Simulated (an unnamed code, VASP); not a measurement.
# How long does r²SCAN take for PtGeTe?

The system is a crystal of composition PtGeTe. A relaxation of cell and atoms at the r²SCAN+rVV10 level (6 atoms, 6×6×4 k mesh) took 92 min in VASP, with 1 MPI rank on an Intel Xeon.

Starting cell: 6 atoms, space group P4/nmm, edges of 4.522, 4.522 and 6.404 Å, angles of 90°, 21.83 Å³ per atom. Relaxation of cell and atoms, run with VASP 6.6.1. Settings: plane waves to 550 eV with PAW (Ge_d, Pt, Te); a 6×6×4 k mesh; no spin polarisation. r²SCAN+rVV10 took 92 min with 1 MPI rank on an Intel Xeon. Result: relaxed volume 22.64 Å³/atom, no gap.

The time of r²SCAN+rVV10 includes a first relaxation with PBE, which took 22 min.

Starting cell: 6 atoms, space group P4/nmm, edges of 4.218, 4.218 and 7.008 Å, angles of 90°, 20.78 Å³ per atom. Relaxation of cell and atoms, run with the unnamed code. Further output: fields on a grid. Settings: plane waves to 420 eV with PAW; a 6×6×4 k mesh; no spin polarisation; PBEsol. Result: relaxed volume 21.83 Å³/atom, no gap.

Each step of the r²SCAN+rVV10 run was launched with `mpirun -np 1 vasp_std > vasp.out`.

Times are wall-clock times, each measured once on a shared host, where other jobs can slow it. The unnamed code was a development build of December 2026. The results hold for the settings shown, and need not be converged.
